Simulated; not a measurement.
WIF3: results and run times by method

The system is a crystal of composition WIF3. A run at the r²SCAN level (10 atoms, 6×6×6 k mesh) finished in 6.0 min, on 1 thread of an Intel Xeon 6975P-C (Granite Rapids).

Starting cell: 10 atoms, space group Amm2, edges of 5.912, 7.135 and 7.135 Å, angles of 58.3°, 90° and 90°, 25.61 Å³ per atom. Relaxation of cell and atoms, computed with an electronic-structure code. Further output: populations. Settings: plane waves to 420 eV with PAW; a 6×6×6 k mesh; spin-polarised. PBE took 11 min on 4 threads of an Intel Xeon 6975P-C (Granite Rapids). Result: relaxed volume 25.88 Å³/atom, no gap, net moment 1.00 μB.

Another cell: 10 atoms, space group Amm2, edges of 5.912, 7.483 and 7.483 Å, angles of 51.4°, 90° and 90°, 25.88 Å³ per atom. Single point with forces, stress and populations, computed with an electronic-structure code. Settings: plane waves to 500 eV with PAW; a 6×6×6 k mesh; spin-polarised. r²SCAN took 6.0 min on 1 thread of an Intel Xeon 6975P-C (Granite Rapids). Result: no gap, pressure −1.8 GPa, largest force 0.536 eV/Å, net moment 1.00 μB.

The forces show that the atoms are well away from equilibrium.

The r²SCAN run was launched with:
    dft run input.yaml --threads 1 --pin off --max-ram 2560MiB --backend cpu --events-out ev --progress --plain --runs-dir out

Each time is the wall time of a single run on a host shared with other jobs, which makes it rough. The times of the program are those of a development build of December 2026. With spin, its times can include a search for a lower state. Some runs may not have reached the lowest state. The results hold for the settings shown, and need not be converged.
